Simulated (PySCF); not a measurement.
# How long does WP04 take for C11H8S?

C11H8S (SMILES C#Cc1c(C)ccc2sccc12) has 20 atoms, and is taken here as neutral and with spin multiplicity 1. An NMR calculation at the WP04/pcSseg-1 level (251 basis functions) needed 97 s in PySCF, on 1 thread of an Arm Neoverse N1. Every run below took under five minutes.

Neighbour distances: C–S 1.73 to 1.74 Å, C–C 1.20 to 1.50 Å, C–H 1.05 to 1.09 Å. NMR calculation, computed with PySCF 2.14.0 (with in-house routines). Settings: pcSseg-1 (251 functions); density fitting; continuum solvent, dimethylsulfoxide. WP04 took 97 s on 1 thread of an Arm Neoverse N1. Result: mean C shielding 57.9 ppm, mean H shielding 26.67 ppm, HOMO–LUMO gap 4.13 eV.

Another geometry was used too. Neighbour distances: C–S 1.73 to 1.74 Å, C–C 1.20 to 1.51 Å, C–H 1.06 to 1.09 Å. Single point, run with PySCF 2.14.0 (with in-house routines). Settings: 6-31+G* (236 functions); density fitting; continuum solvent, benzene. OPBE took 42 s on 1 thread of an Arm Neoverse N1. Result: energy −821.91371 hartree, HOMO–LUMO gap 3.33 eV, dipole 0.40 D.

Times are wall-clock times, each measured once on a shared host, where other jobs can slow it. Results belong to these settings; their convergence is not shown here.
